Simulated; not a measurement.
# Os3: results and run times by method

Os3 has 3 atoms, and is taken here with a charge of −1 and with spin multiplicity 4, which need not be its ground state. A run at the RPA@PBE/def2-TZVPD level (129 basis functions) needed 5.5 s, on 4 threads of an AMD EPYC 7B13 (Zen 3), building on an earlier run.

Neighbour distances: Os–Os 2.28 to 2.43 Å. Single points, run with an electronic-structure code. Settings: def2-TZVPD (129 functions); unrestricted; no search from other starts; core potential; started from an earlier run. Each one ran with 4 threads of an AMD EPYC 7B13 (Zen 3).

| Method | Energy (hartree) | Correlation energy (hartree) | Wall time | Notes |
| --- | --- | --- | --- | --- |
| LDA | −271.63602 | – | 2.2 s |  |
| PBE-D4 | −272.15927 | – | 3.3 s |  |
| r²SCAN-D4 | −272.11650 | – | 18 s |  |
| BHLYP-D4 | −271.45739 | – | 14 s |  |
| CAM-B3LYP-D4 | −271.74066 | – | 12 s |  |
| r²SCAN0-D4 | −271.87800 | – | 20 s |  |
| PBE-QIDH | −271.41543 | – | 23 s | no frozen orbitals |
| RPA@PBE | −271.06408 | −1.90136 | 5.5 s | no frozen orbitals |

No ratio to PBE-D4 is drawn for the higher levels, because of a start from an earlier run. The highest filled level lies above zero in at least one run, where the extra charge is then held only by the finite basis. ⟨S²⟩ of the unrestricted determinant reaches 6.51, against 3.75 for a pure spin state.

The RPA@PBE run was launched with `dft run in.yaml --threads 4 --pin off --events-out ev --progress --plain --max-ram 3916MiB`.

Times are wall-clock times, each measured once on a host shared with other jobs, which makes it rough. The times of the program are those of a development build of December 2026. The results hold for the settings shown, and need not be converged.
